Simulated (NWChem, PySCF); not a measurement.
What HF cost for BSiH2Cl2

BSiH2Cl2 (SMILES [SiH2]B(Cl)Cl) has 6 atoms, and is taken here as neutral and with spin multiplicity 2.

Neighbour distances: B–Cl 1.76 Å, B–Si 1.90 Å, Si–H 1.46 Å. Single points with forces, computed with NWChem 7.3.0. Settings: unrestricted. Each one ran with 1 thread of an Intel Xeon 6975P-C (Granite Rapids).

Method  Basis                  Energy (hartree)  Dipole (D)  Wall time  Notes
HF      3-21G (52 functions)   −1227.71981       2.34        3.3 s
B3LYP   6-31G* (76 functions)  −1235.96829       1.70        29 s       Cartesian functions

No cost ratio is given, since the runs differ in settings.

The geometry is the same as above. Single point, computed with PySCF 2.14.0. Settings: cc-pVTZ (160 functions); unrestricted; MP2 (16 frozen orbitals). Result: energy −1234.45235 hartree, correlation energy −0.57842 hartree.

The MP2/cc-pVTZ run was launched with:
    OMP_NUM_THREADS=1 python run.py

Each time is the wall time of a single run on a shared host, where other jobs can slow it. The results hold for the settings shown, and need not be converged.
